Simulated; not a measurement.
Timings for C5H4ClNS2: r²SCAN, CCSD(T) and more

C5H4ClNS2 (SMILES CC(=S)c1ncsc1Cl) has 13 atoms, and is taken here as neutral and with spin multiplicity 1. A run at the CCSD(T)/def2-SVP level (158 basis functions) took 57 s, on 4 threads of an Arm Neoverse V1.

Neighbour distances include: C–Cl 1.70 Å, C–S 1.64 to 1.74 Å, C–N 1.29 to 1.38 Å, C–C 1.40 to 1.50 Å. Single points, computed with an electronic-structure code. Hardware for each run: 4 threads of an Arm Neoverse V1.

Method   Basis                       Energy (hartree)  Correlation energy (hartree)  Wall time  Notes
MP2      def2-TZVPP (368 functions)  −1502.28539       −1.53443                      23 s       21 frozen orbitals
CCSD(T)  def2-SVP (158 functions)    −1501.36696       −1.32893                      57 s       21 frozen orbitals

No ratio is drawn from the two times, since the runs differ in settings.

Another geometry was used too. Neighbour distances include: C–Cl 1.70 Å, C–S 1.64 to 1.74 Å, C–N 1.27 to 1.36 Å, C–C 1.39 to 1.49 Å. Single point, run with an electronic-structure code. Settings: def2-SVP (158 functions); no search from other starts. r²SCAN-D4 took 2.9 s on 4 threads of an Arm Neoverse V1. Result: energy −1503.45013 hartree.

The CCSD(T)/def2-SVP run was launched with:
    dft run input.yaml --threads 4 --pin off --max-ram 7830MiB --events-out events.jsonl --progress --plain --runs-dir runs

Each time is the wall time of a single run on a host shared with other jobs, which makes it rough. The program was a development build of December 2026, and later builds may differ in speed. Unless noted, its times include a search for a lower state from other starts. Results belong to these settings; their convergence is not shown here.
